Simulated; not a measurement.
# Timings for Ga2GeO4: PBEsol and r²SCAN

The system is a crystal of composition Ga2GeO4. A relaxation of cell and atoms at the r²SCAN+rVV10 level (7 atoms, 8×8×8 k mesh) needed 84 s, on 4 threads of an Arm Neoverse V1.

Starting cell: 7 atoms, space group R-3m, edges of 10.528 Å, angles of 16.6°, 11.85 Å³ per atom. Relaxation of cell and atoms, run with an electronic-structure code. Further output: fields on a grid. Settings: plane waves to 500 eV with PAW; an 8×8×8 k mesh; no spin polarisation. r²SCAN+rVV10 took 84 s on 4 threads of an Arm Neoverse V1. Result: relaxed volume 11.18 Å³/atom, gap 1.96 eV.

Starting cell: 7 atoms, space group R-3m, edges of 9.967 Å, angles of 17.5°, 11.16 Å³ per atom. Relaxation of cell and atoms, computed with an electronic-structure code. Further output: fields on a grid. Settings: plane waves to 420 eV with PAW; an 8×8×8 k mesh; no spin polarisation. PBEsol took 75 s on 4 threads of an Arm Neoverse V1. Result: relaxed volume 11.85 Å³/atom, gap 1.51 eV.

The r²SCAN+rVV10 run was launched with `dft run input.yaml --threads 4 --pin off --max-ram 4608MiB --backend cpu --events-out ev --progress --plain --runs-dir out`.

Each time is the wall time of a single run on a host shared with other jobs, which makes it rough. The times of the program are those of a development build of December 2026. Gaps are read on the k mesh, which can miss the band edges. Results belong to these settings; their convergence is not shown here.
